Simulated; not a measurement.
# What r²SCAN and CCSD(T) cost for CH9GeSSi

CH9GeSSi (SMILES C[SiH2][SH+][GeH3]) has 13 atoms, and is taken here with a charge of +1 and with spin multiplicity 1. A run at the CCSD(T)/def2-SVP level (127 basis functions) finished in 14 s, on 2 threads of an Intel Xeon Platinum 8259CL (Cascade Lake). Every run below took under a minute.

Neighbour distances include: Ge–S 2.38 Å, Si–S 2.30 Å, Si–C 1.86 Å, Ge–H 1.53 Å. Single points, run with an electronic-structure code. Hardware for each run: 2 threads of an Intel Xeon Platinum 8259CL (Cascade Lake).
- PBE0 (def2-SVPD, 181 functions; also forces): 8.7 s; energy −2806.90157 hartree, HOMO–LUMO gap 7.89 eV
- MP2 (def2-TZVPP, 289 functions; 20 frozen orbitals): 11 s; energy −2805.51499 hartree, correlation energy −0.73783 hartree
- CCSD(T) (def2-SVP, 127 functions; 20 frozen orbitals): 14 s; energy −2804.91432 hartree, correlation energy −0.69073 hartree

No ratio to PBE0/def2-SVPD is drawn for MP2/def2-TZVPP or CCSD(T)/def2-SVP, since the runs differ in settings.

Another geometry was used too. Neighbour distances include: Ge–S 2.30 Å, Si–S 2.36 Å, Si–C 1.89 Å, Ge–H 1.49 to 1.50 Å. Single point, run with an electronic-structure code. Settings: def2-SVP (127 functions); no search from other starts. r²SCAN-D4 took 2.5 s on 2 threads of an Intel Xeon Platinum 8259CL (Cascade Lake). Result: energy −2807.37819 hartree, HOMO–LUMO gap 6.51 eV.

The CCSD(T)/def2-SVP run was launched with `dft run input.yaml --threads 2 --pin off --max-ram 4350MiB --events-out events.jsonl --progress --plain --runs-dir runs`.

Times are wall-clock times, each measured once on a host shared with other jobs, which makes it rough. The times of the program are those of a development build of December 2026. Unless noted, its times include a search for a lower state from other starts. Results belong to these settings; their convergence is not shown here.
